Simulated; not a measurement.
# As6P2 at 6 levels of theory: results, times and hardware

As6P2 has 8 atoms, and is taken here as neutral and with spin multiplicity 1. A run at the MP2/def2-SVP level (228 basis functions) needed 23 s, on 4 threads of an Arm Neoverse V1, building on an earlier run. Every run below took under a minute.

Neighbour distances: As–As 2.28 to 2.52 Å, As–P 2.34 to 2.47 Å. Single points, run with an electronic-structure code. Settings: no search from other starts; started from an earlier run. Each run used 4 threads of an Arm Neoverse V1.
- PBE-D4 (def2-TZVP, 362 functions): 11 s; energy −14095.91466 hartree, HOMO–LUMO gap 1.68 eV
- revPBE-D4 (def2-TZVP, 362 functions): 11 s; energy −14097.05615 hartree, HOMO–LUMO gap 1.70 eV
- r²SCAN-D4 (def2-TZVP, 362 functions; also forces): 30 s; energy −14098.08255 hartree, HOMO–LUMO gap 1.83 eV, dipole 0.35 D
- HF (def2-TZVP, 362 functions): 30 s; energy −14086.81099 hartree, HOMO–LUMO gap 7.57 eV
- PBE0-D4 (def2-TZVP, 362 functions): 48 s; energy −14096.32190 hartree, HOMO–LUMO gap 3.11 eV
- MP2 (def2-SVP, 228 functions; 64 frozen orbitals): 23 s; energy −14086.52133 hartree, correlation energy −1.62937 hartree

No ratio to PBE-D4/def2-TZVP is drawn for r²SCAN-D4/def2-TZVP, PBE0-D4/def2-TZVP or MP2/def2-SVP, because of different settings or a start from an earlier run.

The MP2/def2-SVP run was launched with `dft run in.yaml --threads 4 --pin off --events-out ev --progress --plain --max-ram 6963MiB`.

Times are wall-clock times, each measured once on a shared host, where other jobs can slow it. The program was a development build of December 2026, and later builds may differ in speed. The results hold for the settings shown, and need not be converged.
